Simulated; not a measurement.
# Ta36N59H at 3 levels of theory: results, times and hardware

The system is a supercell of composition Ta36N59H with a charge of +2 per cell. A run at the HSE06 level (96 atoms, 1×1×1 k mesh) took 27 s, on one NVIDIA H100 GPU and 4 threads of an AMD EPYC 7R13 (Zen 3), building on an earlier run. Every run below took under a minute.

Cell: 96 atoms, edges of 11.632, 10.924 and 10.235 Å, angles of 90°, 90° and 110.8°, 12.67 Å³ per atom. Single points with forces, run with an electronic-structure code. Settings: no spin polarisation. Each run used one NVIDIA H100 GPU and 4 threads of an AMD EPYC 7R13 (Zen 3).

| Method | Basis | k mesh | Gap (eV) | Largest force (eV/Å) | Wall time | Notes |
| --- | --- | --- | --- | --- | --- | --- |
| PBEsol | PAW (an earlier set), 420 eV | 2×2×2 shifted | 1.77 | 0.243 | 16 s | started from an earlier run; also populations and analysis of states |
| r²SCAN | PAW (an earlier set), 500 eV | 1×1×1 | 1.73 | 0.314 | 11 s |  |
| HSE06 | PAW (an earlier set), 420 eV | 1×1×1 | 2.41 | 0.483 | 27 s | started from an earlier run; also populations and analysis of states |

No ratio to PBEsol is drawn for r²SCAN or HSE06, since the runs differ in settings.

Times are wall-clock times, each measured once on a shared host, where other jobs can slow it. Other jobs may have used the GPU too. The times of the program are those of a development build of December 2026. Gaps lie between the cell's highest filled and lowest empty level on the k mesh. Results belong to these settings; their convergence is not shown here.
